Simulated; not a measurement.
# C4H7In: results and run times by method

C4H7In has 12 atoms, and is taken here as neutral and with spin multiplicity 3, which need not be its ground state. A run at the PBE0-D4/def2-TZVP level (216 basis functions) needed 7.0 s, on 4 threads of an Arm Neoverse V2. Every run below took under ten seconds.

Neighbour distances: In–C 2.14 to 2.18 Å, C–C 1.22 Å, C–H 1.08 to 1.10 Å. Single points, computed with an electronic-structure code. Settings: def2-TZVP (216 functions); unrestricted; no search from other starts; core potential. Each one ran with 4 threads of an Arm Neoverse V2.

| Method | Energy (hartree) | Wall time | Notes |
| --- | --- | --- | --- |
| PBE-D4 | −346.39411 | 3.4 s | started from an earlier run |
| r²SCAN-D4 | −346.57604 | 8.5 s | started from an earlier run |
| PBE0-D4 | −346.39837 | 7.0 s |  |

No ratio to PBE-D4 is drawn for r²SCAN-D4 or PBE0-D4, because of different settings or a start from an earlier run.

The PBE0-D4 run was launched with `dft run in.yaml --threads 4 --pin off --events-out ev --progress --plain --max-ram 4787MiB`.

Times are wall-clock times, each measured once on a shared host, where other jobs can slow it. The program was a development build of December 2026, and later builds may differ in speed. Results belong to these settings; their convergence is not shown here.
